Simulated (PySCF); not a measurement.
# The cost of calculations on C7H4F2O

C7H4F2O (SMILES C#CC=C(C#C)OC(F)F) has 14 atoms, and is taken here as neutral and with spin multiplicity 1. An NMR calculation at the PBE0/pcSseg-1 level (190 basis functions) took 26 s in PySCF, on 1 thread of an Arm Neoverse V1.

Neighbour distances: C–F 1.34 to 1.36 Å, C–O 1.34 to 1.39 Å, C–C 1.20 to 1.41 Å, C–H 1.05 to 1.11 Å. NMR calculations, computed with PySCF 2.14.0 (with in-house routines). Settings: density fitting. Each run used 1 thread of an Arm Neoverse V1.

| Method | Basis | Mean C shielding (ppm) | Mean H shielding (ppm) | HOMO–LUMO gap (eV) | Wall time | Notes |
| --- | --- | --- | --- | --- | --- | --- |
| HCTH407 | pcseg-1 (160 functions) | 91.2 | 26.61 | 3.27 | 19 s | continuum solvent, chloroform; also field gradients and a triplet excitation |
| OLYP | STO-3G (54 functions) | 149.9 | 28.73 | 3.55 | 9.8 s |  |
| PBE0 | pcSseg-1 (190 functions) | 80.0 | 26.67 | 5.02 | 26 s | also field gradients |

No ratio to HCTH407/pcseg-1 is drawn for PBE0/pcSseg-1, since the runs differ in settings.

Times are wall-clock times, each measured once on a shared host, where other jobs can slow it. The results hold for the settings shown, and need not be converged.
